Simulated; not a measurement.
# Timings for C3H4Be: PBE, PBE0 and more

C3H4Be has 8 atoms, and is taken here with a charge of −1 and with spin multiplicity 2. A run at the PBE0-D4/def2-TZVPD level (169 basis functions) finished in 19 s, on 4 threads of an Arm Neoverse V1, building on an earlier run. Every run below took under a minute.

Neighbour distances: C–C 1.21 Å, Be–C 1.64 to 1.67 Å, C–H 1.07 to 1.10 Å. Single points, computed with an electronic-structure code. Settings: def2-TZVPD (169 functions); unrestricted; no search from other starts; started from an earlier run. Each one ran with 4 threads of an Arm Neoverse V1.

| Method | Energy (hartree) | Wall time |
| --- | --- | --- |
| PBE-D4 | −131.24705 | 12 s |
| r²SCAN-D4 | −131.35204 | 21 s |
| PBE0-D4 | −131.26085 | 19 s |

No ratio to PBE-D4 is drawn for r²SCAN-D4 or PBE0-D4, because of a start from an earlier run. The highest filled level lies above zero in at least one run, where the extra charge is then held only by the finite basis.

The PBE0-D4 run was launched with `dft run in.yaml --threads 4 --pin off --events-out ev --progress --plain --max-ram 3916MiB`.

Each time is the wall time of a single run on a host shared with other jobs, which makes it rough. The program was a development build of December 2026, and later builds may differ in speed. The results hold for the settings shown, and need not be converged.
